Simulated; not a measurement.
# Timings for C6H4N2: PBE, CCSD(T) and more

C6H4N2 has 12 atoms, and is taken here with a charge of +1 and with spin multiplicity 2. A run at the CCSD(T)/def2-TZVPP level (304 basis functions) took 44 s, on one NVIDIA H100 GPU and 2 threads of an AMD EPYC 7R13 (Zen 3). Every run below took under a minute.

Neighbour distances: C–N 1.15 to 1.33 Å, C–C 1.39 to 1.43 Å, C–H 1.08 to 1.09 Å. Single points, run with an electronic-structure code. Settings: unrestricted. Each one ran with one NVIDIA H100 GPU and 2 threads of an AMD EPYC 7R13 (Zen 3).

| Method | Basis | Energy (hartree) | Correlation energy (hartree) | Wall time | Notes |
| --- | --- | --- | --- | --- | --- |
| PBE-D4 | def2-TZVPP (304 functions) | −339.88207 | – | 9.0 s |  |
| r²SCAN-D4 | def2-TZVPP (304 functions) | −340.09474 | – | 15 s |  |
| B3LYP-D4 | def2-TZVPP (304 functions) | −340.30040 | – | 15 s |  |
| PBE0-D4 | def2-TZVPP (304 functions) | −339.88455 | – | 7.0 s |  |
| ωB97M-V | def2-TZVPP (304 functions) | −340.16076 | – | 27 s |  |
| B2PLYP | def2-TZVPP (304 functions) | −339.99265 | – | 7.0 s | 8 frozen orbitals |
| MP2 | def2-QZVPP (576 functions) | −339.52859 | −1.29385 | 22 s | 8 frozen orbitals |
| CCSD(T) | def2-TZVPP (304 functions) | −339.54622 | −1.32519 | 44 s | 8 frozen orbitals |

No ratio to PBE-D4/def2-TZVPP is drawn for the higher levels, because of different settings or searches for a lower state. ⟨S²⟩ of the unrestricted determinant reaches 1.05, against 0.75 for a pure spin state.

The CCSD(T)/def2-TZVPP run was launched with `dft run in.yaml --threads 2 --pin off --events-out ev --progress --plain --max-ram 22528MiB --backend cuda --devices 0, --max-vram 18GiB`.

Each time is the wall time of a single run on a shared host, where other jobs can slow it. Other jobs may have used the GPU too. The times of the program are those of a development build of December 2026. Unless noted, its times include a search for a lower state from other starts. Results belong to these settings; their convergence is not shown here.
